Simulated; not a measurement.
# C5H5BrSe at 2 levels of theory: results, times and hardware

C5H5BrSe (SMILES C=C1CC=C(Br)[Se]1) has 12 atoms, and is taken here as neutral and with spin multiplicity 1. A run at the r²SCAN-D4/def2-SVP level (159 basis functions) needed 2.7 s, on 4 threads of an Arm Neoverse V1. Every run below took under ten seconds.

Neighbour distances: C–Br 1.89 Å, C–Se 1.91 to 1.92 Å, C–C 1.32 to 1.51 Å, C–H 1.08 to 1.09 Å. Single points, run with an electronic-structure code. Each one ran with 4 threads of an Arm Neoverse V1.
- r²SCAN-D4 (def2-SVP, 159 functions; no search from other starts): 2.7 s; energy −5168.33006 hartree
- HF (STO-3G, 66 functions): 0.44 s; energy −5108.11576 hartree

No cost ratio is given, since the runs differ in settings.

The r²SCAN-D4/def2-SVP run was launched with `dft run input.yaml --threads 4 --pin off --max-ram 7830MiB --events-out events.jsonl --progress --plain --runs-dir runs`.

Each time is the wall time of a single run on a host shared with other jobs, which makes it rough. The program was a development build of December 2026, and later builds may differ in speed. Unless noted, its times include a search for a lower state from other starts. Results belong to these settings; their convergence is not shown here.
